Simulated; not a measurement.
# Si8P: results and run times by method

Si8P has 9 atoms, and is taken here with a charge of −1 and with spin multiplicity 1. A run at the CCSD(T)/def2-SVPD level (216 basis functions) took 53 s, on 4 threads of an Intel Xeon at 2.6 GHz, building on an earlier run.

Neighbour distances: Si–P 2.20 to 2.36 Å, Si–Si 2.19 to 2.72 Å. Single points, run with an electronic-structure code. Settings: no search from other starts. Hardware for each run: 4 threads of an Intel Xeon at 2.6 GHz.

| Method | Basis | Energy (hartree) | Correlation energy (hartree) | HOMO–LUMO gap (eV) | Wall time | Notes |
| --- | --- | --- | --- | --- | --- | --- |
| PBE-D4 | def2-TZVPD (387 functions) | −2656.16681 | – | 1.23 | 9.5 s | started from an earlier run; also forces |
| r²SCAN-D4 | def2-TZVPD (387 functions) | −2657.20159 | – | 1.35 | 14 s | started from an earlier run |
| HF | STO-3G (81 functions) | −2621.26285 | – | 6.20 | 0.70 s |  |
| B3LYP-D4 | def2-TZVPD (387 functions) | −2657.57971 | – | 2.15 | 20 s | started from an earlier run |
| PBE0-D4 | def2-TZVPD (387 functions) | −2656.36061 | – | 2.40 | 19 s | started from an earlier run |
| r²SCAN0-D4 | def2-TZVPD (387 functions) | −2657.14374 | – | 2.46 | 25 s | started from an earlier run |
| PBE-QIDH | def2-TZVPD (387 functions) | −2655.54045 | – | – | 27 s | 45 frozen orbitals; started from an earlier run |
| RPA@PBE | def2-SVPD (216 functions) | −2652.66425 | −1.50978 | – | 6.5 s | 45 frozen orbitals; started from an earlier run |
| CCSD(T) | def2-SVPD (216 functions) | −2652.29508 | −1.05810 | – | 53 s | 45 frozen orbitals; started from an earlier run |

No ratio to PBE-D4/def2-TZVPD is drawn for the higher levels, since the runs differ in settings. The highest filled level lies above zero in at least one run, where the extra charge is then held only by the finite basis.

The CCSD(T)/def2-SVPD run was launched with `dft run in.yaml --threads 4 --pin off --events-out ev --progress --plain --max-ram 4787MiB`.

Each time is the wall time of a single run on a shared host, where other jobs can slow it. The times of the program are those of a development build of December 2026. The results hold for the settings shown, and need not be converged.
